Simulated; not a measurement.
CH6AlInOSi at 2 levels of theory: results, times and hardware

CH6AlInOSi has 11 atoms, and is taken here as neutral and with spin multiplicity 3, which need not be its ground state. A run at the B2PLYP/def2-TZVPD level (273 basis functions) needed 2.6 min, on 4 threads of an Arm Neoverse V1. Every run below took under five minutes.

Neighbour distances include: In–Si 2.98 Å, In–Al 2.62 Å, In–C 2.25 Å, Al–Si 2.34 Å. Single point with forces, run with an electronic-structure code. Settings: def2-TZVPD (273 functions); unrestricted; core potential. B2PLYP (16 frozen orbitals) took 2.6 min on 4 threads of an Arm Neoverse V1. Result: energy −838.42622 hartree.

Another geometry was used too. Neighbour distances include: In–Si 2.74 Å, In–Al 2.41 Å, In–C 2.07 Å, Al–Si 2.16 Å. The geometry need not be a minimum. Single point with forces, computed with an electronic-structure code. Settings: def2-mTZVP (141 functions); restricted open-shell; core potential. LC-ωPBE took 8.0 s on 4 threads of an Arm Neoverse V1. Result: energy −838.62952 hartree, dipole 3.03 D.

The B2PLYP/def2-TZVPD run was launched with:
    dft run in.yaml --threads 4 --pin off --events-out ev --progress --plain --max-ram 10444MiB

Each time is the wall time of a single run on a shared host, where other jobs can slow it. The times of the program are those of a development build of December 2026. Unless noted, its times include a search for a lower state from other starts. Results belong to these settings; their convergence is not shown here.
